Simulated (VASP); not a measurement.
# Ge3Te2O: results and run times by method

The system is a crystal of composition Ge3Te2O. A run at the r²SCAN level (12 atoms, 8×8×2 k mesh) took 64 min in VASP, with 1 MPI rank on an Intel Xeon.

Cell: 12 atoms, space group P4/nmm, edges of 4.142, 4.142 and 18.588 Å, angles of 90°, 26.58 Å³ per atom. Single points with forces and stress, computed with VASP 6.6.1. Settings: an 8×8×2 k mesh; no spin polarisation.
- PBE (plane waves to 600 eV with PAW (Ge_d, O, Te)): 21 min with 1 MPI rank on an Intel Xeon (Emerald Rapids); gap 0.48 eV, pressure 0.0 GPa, largest force 0.027 eV/Å
- r²SCAN (plane waves to 660 eV with PAW (Ge_d, O, Te); also fields on a grid): 64 min with 1 MPI rank on an Intel Xeon; gap 0.40 eV, pressure −1.4 GPa, largest force 0.196 eV/Å

No cost ratio is given, since the runs differ in hardware and settings. The time of r²SCAN includes a first step with PBE, which took 19 min.

Each step of the r²SCAN run was launched with `mpirun -np 1 vasp_std > vasp.out`.

Each time is the wall time of a single run on a host shared with other jobs, which makes it rough. Gaps are read on the k mesh, which can miss the band edges. Results belong to these settings; their convergence is not shown here.
